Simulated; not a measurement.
How long does CCSD(T) take for BeAsH2?

BeAsH2 has 4 atoms, and is taken here with a charge of +1 and with spin multiplicity 3, which need not be its ground state. A run at the CCSD(T)/def2-QZVPP level (185 basis functions) needed 10 min, on 1 thread of an Arm Neoverse V1.

Neighbour distances: Be–As 2.18 Å, As–H 1.53 Å. Single points, computed with an electronic-structure code. Settings: def2-QZVPP (185 functions). Each run used 1 thread of an Arm Neoverse V1.

Method   Energy (hartree)  Correlation energy (hartree)  Wall time  Notes
BLYP     −2251.49372       –                             19 s       unrestricted
PBE      −2251.07879       –                             19 s       unrestricted
B97M-V   −2251.05199       –                             66 s       unrestricted
r²SCAN   −2251.43143       –                             39 s       unrestricted
HF       −2249.68507       –                             9.5 s      unrestricted
B3LYP    −2251.50026       –                             10 s       unrestricted
PBE0     −2251.14996       –                             10 s       unrestricted
ωB97M-V  −2251.30169       –                             27 s       unrestricted
B2PLYP   −2251.01518       –                             17 s       15 frozen orbitals; unrestricted
CCSD(T)  −2249.85685       −0.17615                      10 min     15 frozen orbitals; restricted open-shell

No ratio to PBE is drawn for the higher levels, because of different settings or searches for a lower state.

The CCSD(T) run was launched with:
    dft run in.yaml --threads 1 --pin off --events-out ev --progress --plain --max-ram 2393MiB

Each time is the wall time of a single run on a host shared with other jobs, which makes it rough. The times of the program are those of a development build of December 2026. Unless noted, its times include a search for a lower state from other starts. Results belong to these settings; their convergence is not shown here.
